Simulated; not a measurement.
# The cost of calculations on BSn7O15

The system is a supercell of composition BSn7O15. A run at the HSE06 level (23 atoms, 1×1×1 shifted k mesh) finished in 22 s, on 8 threads of an Intel Xeon 6975P-C (Granite Rapids), building on an earlier run.

Cell: 23 atoms, edges of 6.827, 6.827 and 6.476 Å, angles of 90°, 13.12 Å³ per atom. Single points with forces, computed with an electronic-structure code. Settings: a 1×1×1 shifted k mesh; spin-polarised; total moment held. Hardware for each run: 8 threads of an Intel Xeon 6975P-C (Granite Rapids).
- PBE (plane waves to 550 eV with PAW (an earlier set)): 2.4 s; gap 0.53 eV, largest force 0.012 eV/Å, net moment 1.00 μB
- r²SCAN (plane waves to 500 eV with PAW (an earlier set)): 3.4 s; gap 0.92 eV, largest force 0.466 eV/Å, net moment 1.00 μB
- HSE06 (plane waves to 420 eV with PAW (an earlier set); started from an earlier run; also populations, field gradients and analysis of states): 22 s; gap 1.56 eV, largest force 0.660 eV/Å, net moment 1.00 μB

No ratio to PBE is drawn for r²SCAN or HSE06, since the runs differ in settings. At one k point in this cell, the results of HSE06 may be off.

The HSE06 run was launched with `dft run input.yaml --threads 8 --pin off --max-ram 19783MiB --backend cpu --events-out ev --progress --plain --runs-dir out`.

Times are wall-clock times, each measured once on a host shared with other jobs, which makes it rough. The times of the program are those of a development build of December 2026. With spin, its times can include a search for a lower state. Gaps lie between the cell's highest filled and lowest empty level on the k mesh. The 1×1×1 mesh is coarse, and a denser one would cost more. The results hold for the settings shown, and need not be converged.
